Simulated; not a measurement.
The cost of calculations on LaScSi

The system is a periodic cell of composition LaScSi. A run at the r²SCAN level (30 atoms, 3×3×3 k mesh) needed 9.1 s, on 8 threads of an AMD EPYC 9R45 (Zen 5). Every run below took under a minute.

Cell: 30 atoms, space group I4/mmm, edges of 9.706, 9.706 and 10.586 Å, angles of 117.3°, 117.3° and 90°, 25.31 Å³ per atom. Single point with forces, stress and fields on a grid, computed with an electronic-structure code. Settings: plane waves to 420 eV with PAW; a 3×3×3 k mesh; no spin polarisation. PBE took 11 s on 8 threads of an Arm Neoverse V1. Result: no gap, pressure −0.1 GPa, largest force 0.020 eV/Å.

Another cell: 30 atoms, space group I4/mmm, edges of 9.737, 9.737 and 10.611 Å, angles of 117.3°, 117.3° and 90°, 25.51 Å³ per atom. Single point with forces, stress and fields on a grid, computed with an electronic-structure code. Settings: plane waves to 500 eV with PAW; a 3×3×3 k mesh; no spin polarisation. r²SCAN took 9.1 s on 8 threads of an AMD EPYC 9R45 (Zen 5). Result: no gap, pressure −0.1 GPa, largest force 0.022 eV/Å.

The r²SCAN run was launched with:
    dft run input.yaml --threads 8 --pin off --max-ram 14336MiB --backend cpu --events-out ev --progress --plain --runs-dir out

Times are wall-clock times, each measured once on a shared host, where other jobs can slow it. The program was a development build of December 2026, and later builds may differ in speed. Results belong to these settings; their convergence is not shown here.
